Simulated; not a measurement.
# Timings for Hg3H12Se3: PBE and PBE0

Hg3H12Se3 has 18 atoms, and is taken here as neutral and with spin multiplicity 3, which need not be its ground state. A run at the PBE0-D4/def2-SVP level (252 basis functions) took 10 s, on 4 threads of an AMD EPYC 9R45 (Zen 5).

Neighbour distances: Hg–H 1.67 Å, Se–H 1.48 Å. No bond of normal length joins its 6 pieces, which come within 3.46 Å. Single points, computed with an electronic-structure code. Settings: def2-SVP (252 functions); unrestricted; no search from other starts; core potential. Each run used 4 threads of an AMD EPYC 9R45 (Zen 5).

| Method | Energy (hartree) | Wall time | Notes |
| --- | --- | --- | --- |
| PBE-D4 | −7670.15583 | 12 s | started from an earlier run |
| PBE0-D4 | −7670.26837 | 10 s |  |

No ratio is drawn from the two times, since the runs differ in settings.

The PBE0-D4 run was launched with `dft run in.yaml --threads 4 --pin off --events-out ev --progress --plain --max-ram 4787MiB`.

Each time is the wall time of a single run on a host shared with other jobs, which makes it rough. The program was a development build of December 2026, and later builds may differ in speed. The results hold for the settings shown, and need not be converged.
